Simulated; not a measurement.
How long does HSE06 take for LiTlSe2?

The system is a crystal of composition LiTlSe2. A run at the HSE06 level (4 atoms, 4×4×4 k mesh) took 71 s, on 4 threads of an Arm Neoverse N1. Every run below took under ten minutes.

Cell: 4 atoms, space group R3m, edges of 7.369 Å, angles of 33.6°, 27.31 Å³ per atom. Single points with forces and stress, run with an electronic-structure code. Settings: no spin polarisation.

Method  Basis        k mesh  Gap (eV)  Pressure (GPa)  Largest force (eV/Å)  Wall time  Hardware                    Notes
PBE     PAW, 420 eV  8×8×8   none      1.3             0.243                 12 s       2 threads, Arm Neoverse V1  also bands on a path
r²SCAN  PAW, 500 eV  6×6×6   none      0.0             0.005                 15 s       2 threads, Arm Neoverse V1
HSE06   PAW, 420 eV  4×4×4   0.44      −0.3            0.140                 71 s       4 threads, Arm Neoverse N1  also fields on a grid

No ratio to PBE is drawn for r²SCAN or HSE06, since the runs differ in hardware or settings.

The starting cell is the same as above. Relaxation of cell and atoms, run with an electronic-structure code. Settings: plane waves to 420 eV with PAW; a 4×4×4 k mesh; no spin polarisation. HSE06 took 4.9 min on 2 threads of an Arm Neoverse V1. Result: relaxed volume 27.32 Å³/atom, gap 0.46 eV.

Starting cell: 4 atoms, space group R3m, edges of 7.425 Å, angles of 33.8°, 28.17 Å³ per atom. Relaxations of cell and atoms, run with an electronic-structure code. Further output: fields on a grid. Settings: a 6×6×6 k mesh; no spin polarisation. Each run used 2 threads of an Arm Neoverse V1.

Method  Basis        Relaxed volume (Å³/atom)  Gap (eV)  Wall time
LDA     PAW, 420 eV  25.32                     none      49 s
r²SCAN  PAW, 500 eV  27.31                     none      76 s

No ratio is drawn from the two times, since the runs differ in settings.

The HSE06 (single point) run was launched with:
    dft run input.yaml --threads 4 --pin off --max-ram 3686MiB --backend cpu --events-out ev --progress --plain --runs-dir out

Each time is the wall time of a single run on a host shared with other jobs, which makes it rough. The times of the program are those of a development build of December 2026. Gaps are read on the k mesh, which can miss the band edges. Results belong to these settings; their convergence is not shown here.
